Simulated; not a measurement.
# Timings for K2AgSb: PBE and r²SCAN

The system is a crystal of composition K2AgSb. A relaxation of cell and atoms at the r²SCAN level (8 atoms, 4×4×4 k mesh) needed 2.4 min, on 1 thread of an Arm Neoverse V1.

Starting cell: 8 atoms, space group Cmcm, edges of 6.701, 6.701 and 6.289 Å, angles of 90°, 90° and 76.8°, 34.37 Å³ per atom. Relaxations of cell and atoms, computed with an electronic-structure code. Settings: a 4×4×4 k mesh; no spin polarisation. Each one ran with 1 thread of an Arm Neoverse V1.

| Method | Basis | Relaxed volume (Å³/atom) | Gap (eV) | Wall time |
| --- | --- | --- | --- | --- |
| PBE-D3(BJ) | PAW, 420 eV | 32.76 | 1.18 | 1.7 min |
| r²SCAN | PAW, 500 eV | 34.32 | 1.43 | 2.4 min |

No ratio is drawn from the two times, since the runs differ in settings.

The r²SCAN run was launched with `dft run input.yaml --threads 1 --pin off --max-ram 2560MiB --backend cpu --events-out ev --progress --plain --runs-dir out`.

Times are wall-clock times, each measured once on a host shared with other jobs, which makes it rough. The program was a development build of December 2026, and later builds may differ in speed. Gaps are read on the k mesh, which can miss the band edges. The results hold for the settings shown, and need not be converged.
